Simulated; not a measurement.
# Timings for NaNH2SO: r²SCAN and PBE0

NaNH2SO has 6 atoms, and is taken here as neutral and with spin multiplicity 3, which need not be its ground state. A run at the PBE0/def2-TZVPD level (176 basis functions) needed 11 s, on 2 threads of an Arm Neoverse V1.

Neighbour distances include: Na–S 2.84 Å, S–O 1.60 Å, N–S 1.80 Å, Na–O 2.07 Å. Single point, run with an electronic-structure code. Settings: def2-TZVPD (176 functions); unrestricted. PBE0 took 11 s on 2 threads of an Arm Neoverse V1. Result: energy −691.28449 hartree.

Another geometry was used too. Neighbour distances include: Na–S 2.75 Å, S–O 1.55 Å, N–S 1.78 Å, Na–O 1.86 Å. Single point, run with an electronic-structure code. Settings: def2-SVP (71 functions); unrestricted; no search from other starts. r²SCAN-D4 took 2.5 s on 2 threads of an Arm Neoverse V1. Result: energy −691.16271 hartree.

The PBE0/def2-TZVPD run was launched with `dft run input.yaml --threads 2 --pin off --max-ram 4350MiB --events-out events.jsonl --progress --plain --runs-dir runs`.

Each time is the wall time of a single run on a host shared with other jobs, which makes it rough. The times of the program are those of a development build of December 2026. Unless noted, its times include a search for a lower state from other starts. Results belong to these settings; their convergence is not shown here.
